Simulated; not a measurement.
# AlSiNH7: results and run times by method

AlSiNH7 (SMILES [NH3+][AlH][SiH3]) has 10 atoms, and is taken here with a charge of +1 and with spin multiplicity 1. A run at the CCSD(T)/def2-TZVPP level (213 basis functions) needed 50 s, on 2 threads of an Arm Neoverse V2. Every run below took under a minute.

Neighbour distances include: Al–Si 2.44 Å, Al–N 2.01 Å, Si–H 1.48 to 1.49 Å, Al–H 1.57 Å. Single points, computed with an electronic-structure code. Settings: def2-TZVPP (213 functions). Each one ran with 2 threads of an Arm Neoverse V2.

| Method | Energy (hartree) | Correlation energy (hartree) | HOMO–LUMO gap (eV) | Wall time | Notes |
| --- | --- | --- | --- | --- | --- |
| PBE-D4 | −590.33288 | – | – | 2.3 s |  |
| r²SCAN-D4 | −590.60692 | – | – | 4.3 s |  |
| B3LYP-D4 | −590.75735 | – | – | 2.5 s |  |
| PBE0-D4 | −590.39457 | – | 5.76 | 3.1 s |  |
| ωB97M-V | −590.61393 | – | – | 9.5 s |  |
| CCSD(T) | −589.70251 | −0.48377 | – | 50 s | 11 frozen orbitals |

With matching settings and hardware, r²SCAN-D4 took about 1.9 times as long as PBE-D4, ωB97M-V about 4.2 times and CCSD(T) about 22 times.

The CCSD(T) run was launched with `dft run in.yaml --threads 2 --pin off --events-out ev --progress --plain --max-ram 4352MiB`.

Each time is the wall time of a single run on a host shared with other jobs, which makes it rough. The times of the program are those of a development build of December 2026. Unless noted, its times include a search for a lower state from other starts. Results belong to these settings; their convergence is not shown here.
